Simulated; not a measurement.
# CBClS at 11 levels of theory: results, times and hardware

CBClS (SMILES [B]Cl.[C-]#[S+]) has 4 atoms, and is taken here as neutral and with spin multiplicity 1. A run at the CCSD(T)/aug-pcseg-1 level (100 basis functions) took 14 s, on 1 thread of an Intel Xeon at 2.5 GHz (Skylake/Cascade Lake). Every run below took under a minute.

Neighbour distances: C–S 1.54 Å, B–Cl 1.58 Å. No bond of normal length joins CS and BCl, which come within 2.59 Å. Single points, run with an electronic-structure code. Settings: aug-pcseg-1 (100 functions). Hardware for each run: 1 thread of an Intel Xeon at 2.5 GHz (Skylake/Cascade Lake).

| Method | Energy (hartree) | Correlation energy (hartree) | Wall time | Notes |
| --- | --- | --- | --- | --- |
| PBE-D3(BJ) | −920.70074 | – | 4.2 s |  |
| PBEsol-D3(BJ) | −919.09290 | – | 4.5 s |  |
| B97M-V | −920.90723 | – | 14 s |  |
| HF | −919.34361 | – | 1.9 s |  |
| B3LYP | −921.17210 | – | 4.5 s |  |
| ωB97M-V | −921.06552 | – | 16 s |  |
| ωB97X | −921.10063 | – | 11 s |  |
| B2PLYP | −920.78106 | – | 8.4 s | 12 frozen orbitals |
| MP2 | −919.80715 | −0.46350 | 4.8 s | 12 frozen orbitals |
| RPA@PBE | −920.07091 | −0.76658 | 9.0 s | 12 frozen orbitals |
| CCSD(T) | −919.86914 | −0.52548 | 14 s | 12 frozen orbitals |

With matching settings and hardware, B97M-V took about 3.2 times as long as PBE-D3(BJ), and ωB97M-V about 3.8 times. No ratio to PBE-D3(BJ) is drawn for some of the others, because of different settings or searches for a lower state. MP2 gives 88 % of the correlation energy of CCSD(T).

The CCSD(T) run was launched with `dft run run.yaml --threads 1 --pin off --max-ram 2610MiB --events-out events.jsonl --progress --plain --runs-dir runs`.

Each time is the wall time of a single run on a shared host, where other jobs can slow it. The program was a development build of December 2026, and later builds may differ in speed. Unless noted, its times include a search for a lower state from other starts. Results belong to these settings; their convergence is not shown here.
